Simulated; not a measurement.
# CFSi2 at 2 levels of theory: results, times and hardware

CFSi2 (SMILES F[C]=[Si]=[Si]) has 4 atoms, and is taken here as neutral and with spin multiplicity 2. A run at the r²SCAN-D4/def2-SVP level (64 basis functions) took 8.4 s, on 1 thread of an AMD EPYC (Zen 3). Every run below took under ten seconds.

Neighbour distances: Si–Si 2.20 Å, Si–C 1.74 Å, C–F 1.37 Å. Single points, run with an electronic-structure code. Settings: unrestricted. Each one ran with 1 thread of an AMD EPYC (Zen 3).
- r²SCAN-D4 (def2-SVP, 64 functions; no search from other starts): 8.4 s; energy −716.31114 hartree
- HF (STO-3G, 28 functions): 4.8 s; energy −706.41868 hartree

No ratio is drawn from the two times, since the runs differ in settings. ⟨S²⟩ of the unrestricted determinant reaches 2.15, against 0.75 for a pure spin state.

The r²SCAN-D4/def2-SVP run was launched with `dft run input.yaml --threads 1 --pin off --max-ram 2610MiB --events-out events.jsonl --progress --plain --runs-dir runs`.

Times are wall-clock times, each measured once on a host shared with other jobs, which makes it rough. The times of the program are those of a development build of December 2026. Unless noted, its times include a search for a lower state from other starts. Results belong to these settings; their convergence is not shown here.
